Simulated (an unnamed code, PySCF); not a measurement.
# Timings for C2H8BNO2: r²SCAN, CCSD(T) and more

C2H8BNO2 (SMILES NCCB(O)O) has 14 atoms, and is taken here as neutral and with spin multiplicity 1. A run at the CCSD(T)/def2-SVP level (124 basis functions) finished in 38 s in the unnamed code, on 2 threads of an Intel Xeon at 2.7 GHz.

Neighbour distances include: C–N 1.48 Å, B–O 1.36 to 1.38 Å, C–C 1.54 Å, B–C 1.61 Å. Single points, run with the unnamed code. Hardware for each run: 2 threads of an Intel Xeon at 2.7 GHz.

| Method | Basis | Energy (hartree) | Correlation energy (hartree) | Wall time | Notes |
| --- | --- | --- | --- | --- | --- |
| MP2 | def2-TZVPP (298 functions) | −310.64676 | −1.14935 | 19 s | 6 frozen orbitals |
| CCSD(T) | def2-SVP (124 functions) | −310.13232 | −0.99632 | 38 s | 6 frozen orbitals |

No cost ratio is given, since the runs differ in settings.

Another geometry was used too. Neighbour distances include: C–N 1.46 Å, B–O 1.35 to 1.36 Å, C–C 1.53 Å, B–C 1.60 Å. NMR calculation, run with PySCF 2.14.0 (with in-house routines). Settings: 6-311G** (156 functions); density fitting; HSE06. Result: mean C shielding 158.0 ppm, mean H shielding 29.96 ppm, HOMO–LUMO gap 6.73 eV.

Another geometry was used too. Neighbour distances include: C–N 1.45 Å, B–O 1.35 to 1.36 Å, C–C 1.54 Å, B–C 1.60 Å. Single point, computed with the unnamed code. Settings: def2-SVP (124 functions); no search from other starts. r²SCAN-D4 took 2.5 s on 2 threads of an Intel Xeon at 2.7 GHz. Result: energy −310.78323 hartree.

The CCSD(T)/def2-SVP run was launched with `dft run input.yaml --threads 2 --pin off --max-ram 4350MiB --events-out events.jsonl --progress --plain --runs-dir runs`.

Times are wall-clock times, each measured once on a shared host, where other jobs can slow it. The times of the unnamed code are those of a development build of December 2026. Unless noted, its times include a search for a lower state from other starts. Results belong to these settings; their convergence is not shown here.
